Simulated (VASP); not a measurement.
# How long does r²SCAN take for TbS?

The system is a crystal of composition TbS. A run at the r²SCAN+U level (2 atoms, 8×8×8 k mesh) took 60 min in VASP, with 1 MPI rank on an AMD EPYC (Zen 5).

Cell: 2 atoms, space group R-3m, edges of 4.809 Å, angles of 34.3°, 15.74 Å³ per atom. Single points with forces, stress and populations, computed with VASP 6.6.1. Settings: spin-polarised.
- PBE (plane waves to 600 eV with PAW (S, Tb); 11×11×11 mesh): 27 min with 1 MPI rank on an Intel Xeon; no gap, pressure 33.0 GPa, net moment 5.88 μB
- r²SCAN+U (plane waves to 800 eV with PAW (S, Tb); 8×8×8 mesh; U = 1 eV on Tb): 60 min with 1 MPI rank on an AMD EPYC (Zen 5); no gap, pressure 37.7 GPa, net moment 6.10 μB

No ratio is drawn from the two times, since the runs differ in hardware and settings. The time of r²SCAN+U includes a first step with PBE, which took 21 min.

Each step of the r²SCAN+U run was launched with `mpirun -np 1 vasp_std > vasp.out`.

Each time is the wall time of a single run on a shared host, where other jobs can slow it. Some runs may not have reached the lowest state. Results belong to these settings; their convergence is not shown here.
